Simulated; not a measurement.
# What PBE and CCSD(T) cost for B2H2OF

B2H2OF has 6 atoms, and is taken here as neutral and with spin multiplicity 2. A run at the CCSD(T)/def2-TZVPP level (152 basis functions) finished in 86 s, on 2 threads of an Arm Neoverse V1. Every run below took under five minutes.

Neighbour distances: B–F 1.33 Å, B–O 1.20 Å, B–H 1.20 Å. No bond of normal length joins BO and BH2F, which come within 2.31 Å. Single points, run with an electronic-structure code. Settings: def2-TZVPP (152 functions); unrestricted. Hardware for each run: 2 threads of an Arm Neoverse V1.
- PBE-D4: 2.4 s; energy −225.78847 hartree
- r²SCAN-D4: 4.8 s; energy −225.93742 hartree
- B3LYP-D4: 2.5 s; energy −226.06620 hartree
- PBE0-D4: 2.6 s; energy −225.79585 hartree
- ωB97M-V: 7.5 s; energy −225.97622 hartree
- CCSD(T) (4 frozen orbitals): 86 s; energy −225.63738 hartree, correlation energy −0.69390 hartree

No ratio to PBE-D4 is drawn for the higher levels, because of different settings or searches for a lower state.

The CCSD(T) run was launched with `dft run in.yaml --threads 2 --pin off --events-out ev --progress --plain --max-ram 4352MiB`.

Times are wall-clock times, each measured once on a shared host, where other jobs can slow it. The program was a development build of December 2026, and later builds may differ in speed. Unless noted, its times include a search for a lower state from other starts. The results hold for the settings shown, and need not be converged.
